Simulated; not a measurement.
# Al2H2O2Cl2F2 at 3 levels of theory: results, times and hardware

Al2H2O2Cl2F2 has 10 atoms, and is taken here as neutral and with spin multiplicity 3, which need not be its ground state. A run at the RPA@HF/aug-cc-pVDZ level (218 basis functions) finished in 2.4 min, on 4 threads of an Arm Neoverse V1.

Neighbour distances include: Al–Cl 2.02 Å, Al–Al 2.73 Å, Al–F 1.65 Å, Al–O 1.83 Å. Single point, run with an electronic-structure code. Settings: def2-SVP (138 functions); unrestricted; no search from other starts. r²SCAN-D4 took 19 s on 2 threads of an Intel Xeon Platinum 8488C (Sapphire Rapids). Result: energy −1755.85429 hartree.

Another geometry was used too. Neighbour distances include: Al–Cl 2.00 Å, Al–Al 2.65 Å, Al–F 1.58 Å, Al–O 1.75 Å. The geometry need not be a minimum. Single point, run with an electronic-structure code. Settings: aug-cc-pVDZ (218 functions); unrestricted; density fitting. RPA@HF (24 frozen orbitals) took 2.4 min on 4 threads of an Arm Neoverse V1. Result: energy −1754.20046 hartree, correlation energy −1.32236 hartree.

Another geometry was used too. Neighbour distances include: Al–Cl 1.90 to 2.04 Å, Al–Al 2.91 Å, Al–F 1.53 to 1.71 Å, Al–O 1.78 to 2.10 Å. The geometry need not be a minimum. Single point, run with an electronic-structure code. Settings: x2c-TZVPPall (320 functions); unrestricted. ωB97 took 84 s on 4 threads of an Arm Neoverse V1. Result: energy −1760.94057 hartree.

The RPA@HF/aug-cc-pVDZ run was launched with `dft run in.yaml --threads 4 --pin off --events-out ev --progress --plain --max-ram 11315MiB`.

Each time is the wall time of a single run on a host shared with other jobs, which makes it rough. The program was a development build of December 2026, and later builds may differ in speed. Unless noted, its times include a search for a lower state from other starts. Results belong to these settings; their convergence is not shown here.
